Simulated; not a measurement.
# Timings for Si127C128N: PBE, HSE06 and more

The system is a supercell of composition Si127C128N. A run at the HSE06 level (256 atoms, 1×1×1 shifted k mesh) needed 6.2 min, on one NVIDIA GB200 GPU and 8 threads of an Arm Neoverse V2.

Cell: 256 atoms, edges of 12.312, 10.663 and 20.152 Å, angles of 90°, 10.33 Å³ per atom. Single points with forces, populations and analysis of states, run with an electronic-structure code. Settings: a 1×1×1 shifted k mesh; spin-polarised; symmetry off.

| Method | Basis | Gap (eV) | Largest force (eV/Å) | Net moment (μB) | Wall time | Hardware |
| --- | --- | --- | --- | --- | --- | --- |
| LDA | PAW, 420 eV | 0.11 | 0.069 | 0.99 | 35 s | 1 × NVIDIA H100 + 4 threads, AMD EPYC 7R13 (Zen 3) |
| PBE | PAW, 420 eV | 0.17 | 0.248 | 1.00 | 31 s | 1 × NVIDIA H100 + 4 threads, AMD EPYC 7R13 (Zen 3) |
| r²SCAN | PAW, 500 eV | 0.30 | 0.601 | 1.00 | 49 s | 1 × NVIDIA H100 + 4 threads, AMD EPYC 7R13 (Zen 3) |
| HSE06 | PAW, 420 eV | 0.66 | 0.232 | 1.00 | 6.2 min | 1 × NVIDIA GB200 + 8 threads, Arm Neoverse V2 |
| PBE0 | PAW, 420 eV | 1.34 | 0.269 | 1.00 | 12 min | 1 × NVIDIA H100 + 4 threads, AMD EPYC 7R13 (Zen 3) |

No ratio to PBE is drawn for r²SCAN, HSE06 or PBE0, because of different hardware or settings or searches for a lower state. The gap is 0.49 eV wider with HSE06 than with PBE.

The HSE06 run was launched with `dft run in.yaml --threads 8 --pin off --max-ram 118750MiB --runs-dir r --events-out ev --progress --plain --backend cuda --devices 0, --max-vram 170GiB`.

Times are wall-clock times, each measured once on a shared host, where other jobs can slow it. Other jobs may have used the GPU too. The program was a development build of December 2026, and later builds may differ in speed. With spin, its times can include a search for a lower state. Gaps lie between the cell's highest filled and lowest empty level on the k mesh. Results belong to these settings; their convergence is not shown here.
